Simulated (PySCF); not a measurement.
# The cost of calculations on C4H3FN2

C4H3FN2 (SMILES CC(F)(C#N)C#N) has 10 atoms, and is taken here as neutral and with spin multiplicity 1. An NMR calculation at the HSE06/def2-TZVP level (235 basis functions) took 49 s in PySCF, on 1 thread of an Arm Neoverse V1.

Neighbour distances: C–F 1.39 Å, C–N 1.14 Å, C–C 1.46 to 1.53 Å, C–H 1.09 Å. NMR calculations with field gradients, run with PySCF 2.14.0 (with in-house routines). Settings: density fitting. Each run used 1 thread of an Arm Neoverse V1.

| Method | Basis | Mean C shielding (ppm) | Mean H shielding (ppm) | HOMO–LUMO gap (eV) | Wall time |
| --- | --- | --- | --- | --- | --- |
| HSE06 | def2-TZVP (235 functions) | 102.7 | 29.85 | 8.13 | 49 s |
| PBE0 | pcSseg-1 (134 functions) | 101.6 | 29.59 | 9.05 | 11 s |

No ratio is drawn from the two times, since the runs differ in settings.

Each time is the wall time of a single run on a shared host, where other jobs can slow it. The results hold for the settings shown, and need not be converged.
